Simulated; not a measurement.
Mg7Se: results and run times by method

The system is a crystal of composition Mg7Se. A run at the r²SCAN level (8 atoms, 12×12×2 k mesh) finished in 20 s, on 1 thread of an Intel Xeon 6975P-C (Granite Rapids). Every run below took under a minute.

Cell: 8 atoms, space group P-3m1, edges of 3.504, 3.504 and 18.220 Å, angles of 90°, 90° and 120°, 24.21 Å³ per atom. Single points with forces and stress, computed with an electronic-structure code. Settings: no spin polarisation. Each one ran with 1 thread of an Intel Xeon 6975P-C (Granite Rapids).

Method  Basis        k mesh   Gap (eV)  Pressure (GPa)  Largest force (eV/Å)  Wall time
PBE     PAW, 420 eV  6×6×2    none      0.0             0.068                 3.7 s
r²SCAN  PAW, 500 eV  12×12×2  none      −0.8            0.148                 20 s

No cost ratio is given, since the runs differ in settings.

The r²SCAN run was launched with:
    dft run input.yaml --threads 1 --pin off --max-ram 2560MiB --backend cpu --events-out ev --progress --plain --runs-dir out

Each time is the wall time of a single run on a host shared with other jobs, which makes it rough. The times of the program are those of a development build of December 2026. Results belong to these settings; their convergence is not shown here.
